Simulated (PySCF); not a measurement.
# How long does B3LYP take for C3H7NO2?

C3H7NO2 (SMILES C[NH2+]CC(=O)[O-]) has 13 atoms, and is taken here as neutral and with spin multiplicity 1. An NMR calculation at the B3LYP/pcSseg-1 level (137 basis functions) took 27 s in PySCF, on 1 thread of an Intel Xeon at 2.3 GHz. Every run below took under a minute.

Neighbour distances include: C–O 1.25 to 1.28 Å, C–N 1.47 to 1.53 Å, C–C 1.55 Å, N–H 1.02 to 1.05 Å. NMR calculations, computed with PySCF 2.14.0 (with in-house routines). Settings: pcSseg-1 (137 functions); density fitting. Each run used 1 thread of an Intel Xeon at 2.3 GHz.

| Method | Mean C shielding (ppm) | Mean H shielding (ppm) | HOMO–LUMO gap (eV) | Wall time | Notes |
| --- | --- | --- | --- | --- | --- |
| PBE | 98.4 | 27.64 | 3.52 | 45 s |  |
| B3LYP | 94.5 | 27.75 | 5.33 | 27 s |  |
| PBE0 | 100.3 | 27.64 | 5.97 | 27 s | also fields on a grid |

No ratio to PBE is drawn for B3LYP or PBE0, because of different settings or possibly different loads on the hosts. A busy host probably lengthened the runs of PBE and B3LYP.

Each time is the wall time of a single run on a shared host, where other jobs can slow it. The results hold for the settings shown, and need not be converged.
